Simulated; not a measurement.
# The cost of calculations on WC4

The system is a periodic cell of composition WC4. A run at the r²SCAN level (10 atoms, 12×8×2 k mesh) finished in 5.5 min, on 1 thread of an AMD EPYC 9R45 (Zen 5).

Cell: 10 atoms, space group P1, edges of 2.476, 4.236 and 14.634 Å, angles of 91.7°, 92.4° and 90°, 15.33 Å³ per atom. Single points with forces, stress, bands on a path, DOS, Bader charges, populations and fields on a grid, run with an electronic-structure code. Settings: a 12×8×2 k mesh; no spin polarisation. Each run used 1 thread of an AMD EPYC 9R45 (Zen 5).

| Method | Basis | Gap (eV) | Pressure (GPa) | Largest force (eV/Å) | Wall time |
| --- | --- | --- | --- | --- | --- |
| PBE | PAW, 420 eV | none | 0.0 | 0.002 | 4.4 min |
| r²SCAN | PAW, 500 eV | none | −2.8 | 0.127 | 5.5 min |

No ratio is drawn from the two times, since the runs differ in settings.

The r²SCAN run was launched with `dft run input.yaml --threads 1 --pin off --max-ram 2560MiB --backend cpu --events-out ev --progress --plain --runs-dir out`.

Times are wall-clock times, each measured once on a host shared with other jobs, which makes it rough. The times of the program are those of a development build of December 2026. The results hold for the settings shown, and need not be converged.
